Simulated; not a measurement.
# How long does r²SCAN take for Al4?

The system is a slab of composition Al4. A run at the r²SCAN level (4 atoms, 11×11×1 k mesh) finished in 3.3 s, on 4 threads of an AMD EPYC 9R14 (Zen 4).

Cell: 4 atoms, edges of 2.864, 2.864 and 23.515 Å, angles of 90°, 90° and 60°. Single points with forces, run with an electronic-structure code. Settings: an 11×11×1 k mesh; no spin polarisation.
- PBE (plane waves to 420 eV with PAW): 1.3 s on 4 threads of an AMD EPYC 9R14 (Zen 4); no gap, largest force 0.193 eV/Å
- PBEsol (plane waves to 420 eV with PAW): 1.4 s on 4 threads of an AMD EPYC 9R14 (Zen 4); no gap, largest force 0.189 eV/Å
- r²SCAN (plane waves to 500 eV with PAW): 3.3 s on 4 threads of an AMD EPYC 9R14 (Zen 4); no gap, largest force 0.220 eV/Å
- r²SCAN (plane waves to 500 eV with PAW): 29 s on one NVIDIA H100 GPU and 2 threads of an AMD EPYC 7R13 (Zen 3); no gap, largest force 0.220 eV/Å

No ratio to PBE is drawn for r²SCAN (CPU) or r²SCAN (GPU), since the runs differ in hardware or settings. A busy host probably lengthened the run of r²SCAN (GPU).

The r²SCAN (CPU) run was launched with `dft run input.yaml --threads 4 --pin off --max-ram 8192MiB --backend cpu --events-out ev --progress --plain --runs-dir out`.

Times are wall-clock times, each measured once on a shared host, where other jobs can slow it. Other jobs may have used the GPU too. The times of the program are those of a development build of December 2026. Results belong to these settings; their convergence is not shown here.
